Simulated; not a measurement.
# How long does CCSD(T) take for CH5B2FO?

CH5B2FO has 10 atoms, and is taken here as neutral and with spin multiplicity 1. A run at the CCSD(T)/def2-TZVPP level (225 basis functions) needed 2.2 min, on 2 threads of an Arm Neoverse V2. Every run below took under five minutes.

Neighbour distances include: B–F 1.36 Å, C–O 1.28 Å, B–C 1.52 to 1.56 Å, B–B 2.04 Å. Single points, run with an electronic-structure code. Each one ran with 2 threads of an Arm Neoverse V2.

| Method | Basis | Energy (hartree) | Correlation energy (hartree) | HOMO–LUMO gap (eV) | Dipole (D) | Wall time | Notes |
| --- | --- | --- | --- | --- | --- | --- | --- |
| BLYP-D4 | def2-TZVPP (225 functions) | −265.91955 | – | 3.06 | – | 2.4 s |  |
| revPBE-D4 | def2-TZVPP (225 functions) | −265.91067 | – | 3.00 | – | 2.3 s |  |
| B97M-V | def2-TZVPP (225 functions) | −265.93652 | – | 3.60 | – | 10 s |  |
| r²SCAN-D4 | def2-TZVPP (225 functions) | −265.83805 | – | 3.45 | 3.12 | 5.5 s | also forces |
| BHLYP-D4 | def2-TZVPP (225 functions) | −265.85101 | – | 8.13 | – | 3.0 s |  |
| HSE06-D4 | def2-TZVPP (225 functions) | −265.66735 | – | 4.67 | – | 3.1 s |  |
| PBE0-D4 | def2-TZVPP (225 functions) | −265.68114 | – | 5.46 | – | 2.8 s |  |
| B2PLYP | def2-TZVPP (225 functions) | −265.77659 | – | – | – | 6.0 s | 5 frozen orbitals |
| MP2 | def2-QZVPP (435 functions) | −265.47238 | −0.93170 | – | – | 23 s | 5 frozen orbitals |
| RPA@PBE | def2-TZVPP (225 functions) | −265.87305 | −1.40926 | – | – | 6.0 s | 5 frozen orbitals |
| CCSD(T) | def2-TZVPP (225 functions) | −265.46196 | −0.93335 | – | – | 2.2 min | 5 frozen orbitals |

On like hardware and at like settings, B2PLYP/def2-TZVPP took about 2.5 times as long as BLYP-D4/def2-TZVPP, RPA@PBE/def2-TZVPP about 2.5 times and CCSD(T)/def2-TZVPP about 54 times. No ratio to BLYP-D4/def2-TZVPP is drawn for r²SCAN-D4/def2-TZVPP or MP2/def2-QZVPP, since the runs differ in settings.

The CCSD(T)/def2-TZVPP run was launched with `dft run in.yaml --threads 2 --pin off --events-out ev --progress --plain --max-ram 4352MiB`.

Each time is the wall time of a single run on a shared host, where other jobs can slow it. The times of the program are those of a development build of December 2026. Unless noted, its times include a search for a lower state from other starts. The results hold for the settings shown, and need not be converged.
